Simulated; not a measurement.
# The cost of calculations on CH4AlLiO

CH4AlLiO has 8 atoms, and is taken here as neutral and with spin multiplicity 1. A run at the CCSD(T)/def2-TZVP level (137 basis functions) finished in 23 s, on 1 thread of an Arm Neoverse V1.

Neighbour distances include: Al–O 1.89 Å, Li–Al 2.66 Å, C–O 1.42 Å, Li–O 1.76 Å. Single points, run with an electronic-structure code. Each one ran with 1 thread of an Arm Neoverse V1.
- PBE0 (def2-TZVPD, 173 functions; also forces): 6.9 s; energy −365.51357 hartree, HOMO–LUMO gap 3.73 eV, dipole 5.86 D
- CCSD(T) (def2-TZVP, 137 functions; 7 frozen orbitals): 23 s; energy −365.09695 hartree, correlation energy −0.57908 hartree

No cost ratio is given, since the runs differ in settings.

The CCSD(T)/def2-TZVP run was launched with `dft run input.yaml --threads 1 --pin off --max-ram 2610MiB --events-out events.jsonl --progress --plain --runs-dir runs`.

Times are wall-clock times, each measured once on a host shared with other jobs, which makes it rough. The times of the program are those of a development build of December 2026. Unless noted, its times include a search for a lower state from other starts. Results belong to these settings; their convergence is not shown here.
